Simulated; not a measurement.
# How long does revPBE0 take for C3H8BNO?

C3H8BNO has 14 atoms, and is taken here with a charge of −1 and with spin multiplicity 2. A run at the revPBE0/def2-TZVP level (234 basis functions) finished in 31 s, on 4 threads of an Arm Neoverse V1. Every run below took under five minutes.

Neighbour distances include: C–O 1.49 Å, B–O 1.37 Å, C–N 1.41 Å, C–C 1.53 Å. Single points with forces, run with an electronic-structure code. Settings: restricted open-shell. Each one ran with 4 threads of an Arm Neoverse V1.

| Method | Basis | Energy (hartree) | Wall time |
| --- | --- | --- | --- |
| B97M-V | aug-cc-pVDZ (210 functions) | −274.01106 | 95 s |
| revPBE0 | def2-TZVP (234 functions) | −273.90347 | 31 s |

No ratio is drawn from the two times, since the runs differ in settings.

The revPBE0/def2-TZVP run was launched with `dft run in.yaml --threads 4 --pin off --events-out ev --progress --plain --max-ram 10444MiB`.

Times are wall-clock times, each measured once on a shared host, where other jobs can slow it. The times of the program are those of a development build of December 2026. Unless noted, its times include a search for a lower state from other starts. Results belong to these settings; their convergence is not shown here.
